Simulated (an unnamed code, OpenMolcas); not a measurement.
# Timings for C3H4AlF: PBE, CCSD(T) and more

C3H4AlF has 9 atoms, and is taken here with a charge of +1 and with spin multiplicity 2. A run at the CCSD(T)/cc-pVDZ level (94 basis functions) finished in 66 s in the unnamed code, on 1 thread of an AMD EPYC 9R45 (Zen 5).

Neighbour distances: Al–F 1.65 Å, Al–C 1.90 to 1.93 Å, C–C 1.21 Å, C–H 1.07 to 1.09 Å. Single points, computed with the unnamed code. Settings: cc-pVDZ (94 functions); unrestricted. Hardware for each run: 1 thread of an AMD EPYC 9R45 (Zen 5).

| Method | Energy (hartree) | Correlation energy (hartree) | Wall time | Notes |
| --- | --- | --- | --- | --- |
| PBE | −458.25638 | – | 13 s |  |
| revPBE | −458.53313 | – | 13 s |  |
| r²SCAN | −458.50971 | – | 24 s |  |
| HF | −456.98835 | – | 6.3 s |  |
| B3LYP | −458.66843 | – | 12 s |  |
| HSE06 | −458.26870 | – | 23 s |  |
| PBE0 | −458.28456 | – | 13 s |  |
| PBE-QIDH | −458.10147 | – | 25 s | 9 frozen orbitals |
| MP2 | −457.57035 | −0.58200 | 7.2 s | 9 frozen orbitals |
| RPA@PBE | −457.92462 | −1.01606 | 26 s | 9 frozen orbitals |
| CCSD(T) | −457.63471 | −0.64636 | 66 s | 9 frozen orbitals |

No ratio to PBE is drawn for the higher levels, because of different settings or searches for a lower state. MP2 gives 90 % of the correlation energy of CCSD(T).

The geometry is the same as above. Single points, run with OpenMolcas 26.06. Settings: cc-pVDZ (94 functions); unrestricted. Hardware for each run: 1 thread of an AMD EPYC 7R43 (Zen 3).

| Method | Energy (hartree) |
| --- | --- |
| PBE | −458.25638 |
| r²SCAN | −458.50972 |
| HF | −456.98835 |
| PBE0 | −458.28456 |

On like hardware and at like settings, r²SCAN took about 1.8 times as long as PBE, and PBE0 about as long.

The CCSD(T) run was launched with `dft run job.yaml --threads 1 --pin off --max-ram 3480MiB --events-out events.jsonl --progress --plain --runs-dir runs`.

Times are wall-clock times, each measured once on a host shared with other jobs, which makes it rough. The unnamed code was a development build of December 2026, and later builds may differ in speed. Unless noted, its times include a search for a lower state from other starts. Results belong to these settings; their convergence is not shown here.
